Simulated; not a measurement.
# The cost of calculations on C2H6CuN4S2

C2H6CuN4S2 has 15 atoms, and is taken here with a charge of +1 and with spin multiplicity 3, which need not be its ground state. A run at the PBE0-D4/def2-TZVP level (341 basis functions) needed 3.0 min, on 4 threads of an Arm Neoverse V2. Every run below took under five minutes.

Neighbour distances: Cu–N 1.92 to 2.11 Å, C–S 1.60 Å, C–N 1.20 Å, N–H 1.02 Å. Single points, computed with an electronic-structure code. Settings: def2-TZVP (341 functions); unrestricted; no search from other starts. Hardware for each run: 4 threads of an Arm Neoverse V2.

| Method | Energy (hartree) | Wall time | Notes |
| --- | --- | --- | --- |
| LDA | −2727.71126 | 8.5 s | started from an earlier run |
| PBE-D4 | −2734.78404 | 16 s | started from an earlier run |
| PBE0-D4 | −2734.81565 | 3.0 min |  |

No ratio to PBE-D4 is drawn for PBE0-D4, since the runs differ in settings.

The PBE0-D4 run was launched with `dft run in.yaml --threads 4 --pin off --events-out ev --progress --plain --max-ram 6963MiB`.

Each time is the wall time of a single run on a host shared with other jobs, which makes it rough. The times of the program are those of a development build of December 2026. The results hold for the settings shown, and need not be converged.
